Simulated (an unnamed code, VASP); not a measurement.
BaSrO2 at 8 levels of theory: results, times and hardware

The system is a crystal of composition BaSrO2. A run at the G₀W₀@PBE level (4 atoms, 4×4×4 k mesh) finished in 15 min in the unnamed code, on 2 threads of an Arm Neoverse V2.

Cell: 4 atoms, space group P4/mmm, edges of 3.800, 3.800 and 5.368 Å, angles of 90°, 19.38 Å³ per atom. Single points, run with the unnamed code. Settings: no spin polarisation.

Method    Basis                                k mesh  Gap (eV)  Pressure (GPa)  Correlation energy (eV/atom)  Wall time  Hardware                                            Notes
PBE       PAW, 420 eV                          4×4×4   2.24      1.4             –                             0.79 s     4 threads, Arm Neoverse V1                          also forces and stress
r²SCAN    PAW, 500 eV                          6×6×6   2.62      0.0             –                             6.6 s      2 threads, Arm Neoverse V2                          also forces, stress and bands on a path
HF        PAW, 420 eV                          4×4×4   11.19     3.8             –                             59 s       2 threads, Arm Neoverse V2                          also forces, stress and bands on a path
HSE06     PAW, 420 eV                          4×4×4   3.59      −0.4            –                             50 s       2 threads, Arm Neoverse V2                          also forces, stress and bands on a path
PBE0      PAW, 420 eV                          4×4×4   4.32      −0.5            –                             50 s       2 threads, Arm Neoverse V2                          also forces, stress and bands on a path
RPA@PBE   norm-conserving potentials, 1240 eV  4×4×2   –         –               −13.262                       6.5 min    1 × NVIDIA H100 + 2 threads, AMD EPYC 7R13 (Zen 3)  response to 231 eV, extrapolated
G₀W₀@PBE  PAW, 420 eV                          4×4×4   3.63      –               –                             15 min     2 threads, Arm Neoverse V2                          574 empty bands; screening to 220 eV; contour deformation

At the same numerical settings on the same kind of machine, PBE0 took about 0.85 times as long as HF. A ratio under one can come from fewer iterations or a quieter host. No ratio to HF is drawn for RPA@PBE or G₀W₀@PBE, since the runs differ in hardware or settings. The gap is 1.35 eV wider with HSE06 than with PBE. The 3.63 eV of G₀W₀@PBE is a quasiparticle gap; its starting point has 2.24 eV.

The cell is the same as above. Single points with forces and stress, run with VASP 6.6.1. Settings: plane waves to 520 eV with PAW (Ba_sv, O, Sr_sv); no spin polarisation.

Method  k mesh  Gap (eV)  Pressure (GPa)  Hardware                                                 Notes
PBE     4×4×2   2.15      3.2             1 MPI rank, Intel Xeon Platinum 8375C (Ice Lake)
r²SCAN  4×4×2   2.53      1.8             1 MPI rank, Intel Xeon Platinum 8375C (Ice Lake)         also fields on a grid
HF      4×4×4   11.18     4.7             1 MPI rank, Intel Xeon Platinum 8488C (Sapphire Rapids)

The gap is 0.38 eV wider with r²SCAN than with PBE.

The starting cell is the same as above. Relaxation of cell and atoms, run with the unnamed code. Further output: fields on a grid. Settings: plane waves to 420 eV with PAW; a 4×4×4 k mesh; no spin polarisation. HSE06 took 74 s on 2 threads of an Arm Neoverse V2. Result: relaxed volume 19.27 Å³/atom, gap 3.57 eV.

Starting cell: 4 atoms, space group P4/mmm, edges of 3.822, 3.822 and 5.399 Å, angles of 90°, 19.72 Å³ per atom. Relaxations of cell and atoms, computed with the unnamed code. Settings: a 6×6×4 k mesh; no spin polarisation. Hardware for each run: 2 threads of an Arm Neoverse V2.

Method  Basis        Relaxed volume (Å³/atom)  Gap (eV)  Wall time  Notes
PBEsol  PAW, 420 eV  18.89                     2.04      9.2 s
r²SCAN  PAW, 500 eV  19.38                     2.62      19 s       also fields on a grid

No ratio is drawn from the two times, since the runs differ in settings.

The G₀W₀@PBE run was launched with:
    dft run input.yaml --threads 2 --pin off --max-ram 2211MiB --backend cpu --events-out ev --progress --plain --runs-dir out

Times are wall-clock times, each measured once on a shared host, where other jobs can slow it. Other jobs may have used the GPU too. The unnamed code was a development build of December 2026, and later builds may differ in speed. Gaps are read on the k mesh, which can miss the band edges. Results belong to these settings; their convergence is not shown here.
